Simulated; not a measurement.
# The cost of calculations on BSnH3Cl

BSnH3Cl (SMILES Cl[BH][SnH2]) has 6 atoms, and is taken here as neutral and with spin multiplicity 2. A run at the r²SCAN-D4/def2-SVP level (73 basis functions) needed 7.5 s, on 1 thread of an AMD EPYC (Zen 3).

Neighbour distances: B–Sn 2.34 Å, B–Cl 1.65 Å, Sn–H 1.74 to 1.75 Å, B–H 1.17 Å. Single points, run with an electronic-structure code. Settings: unrestricted. Hardware for each run: 1 thread of an AMD EPYC (Zen 3).
- r²SCAN-D4 (def2-SVP, 73 functions; no search from other starts; core potential): 7.5 s; energy −700.97599 hartree
- HF (STO-3G, 44 functions): 2.2 s; energy −6443.96596 hartree

No ratio is drawn from the two times, since the runs differ in settings.

The r²SCAN-D4/def2-SVP run was launched with `dft run input.yaml --threads 1 --pin off --max-ram 2610MiB --events-out events.jsonl --progress --plain --runs-dir runs`.

Times are wall-clock times, each measured once on a shared host, where other jobs can slow it. The times of the program are those of a development build of December 2026. Unless noted, its times include a search for a lower state from other starts. Results belong to these settings; their convergence is not shown here.
